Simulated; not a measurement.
# The cost of calculations on CrAgS2

The system is a crystal of composition CrAgS2. A run at the PBEsol0 level (4 atoms, 5×5×5 k mesh) needed 11 min, on 2 threads of an Intel Xeon 6975P-C (Granite Rapids).

Cell: 4 atoms, space group R3m, edges of 7.119 Å, angles of 28.4°, 18.08 Å³ per atom. Single points with forces, stress and bands on a path, computed with an electronic-structure code. Settings: spin-polarised.

| Method | Basis | k mesh | Gap (eV) | Pressure (GPa) | Largest force (eV/Å) | Net moment (μB) | Wall time | Hardware | Notes |
| --- | --- | --- | --- | --- | --- | --- | --- | --- | --- |
| PBE | all-electron LAPW | 9×9×9 | 0.76 | 1.1 | 0.546 | 3.00 | 4.4 min | 4 threads, AMD EPYC 7571 |  |
| PBEsol | all-electron LAPW | 9×9×9 | 0.64 | −3.7 | 0.577 | 3.00 | 3.5 min | 4 threads, AMD EPYC 7571 |  |
| r²SCAN | PAW, 500 eV | 9×9×9 | 1.21 | 0.8 | 0.411 | 3.00 | 1.7 min | 2 threads, Arm Neoverse V2 | also fields on a grid and band characters |
| PBEsol0 | PAW, 420 eV | 5×5×5 | 2.44 | −2.2 | 0.556 | 3.00 | 11 min | 2 threads, Intel Xeon 6975P-C (Granite Rapids) |  |

No ratio to PBE is drawn for r²SCAN or PBEsol0, since the runs differ in hardware and settings.

The PBEsol0 run was launched with `dft run input.yaml --threads 2 --pin off --max-ram 5632MiB --backend cpu --events-out ev --progress --plain --runs-dir out`.

Times are wall-clock times, each measured once on a shared host, where other jobs can slow it. The times of the program are those of a development build of December 2026. With spin, its times can include a search for a lower state. Gaps are read on the k mesh, which can miss the band edges. Some runs may not have reached the lowest state. The results hold for the settings shown, and need not be converged.
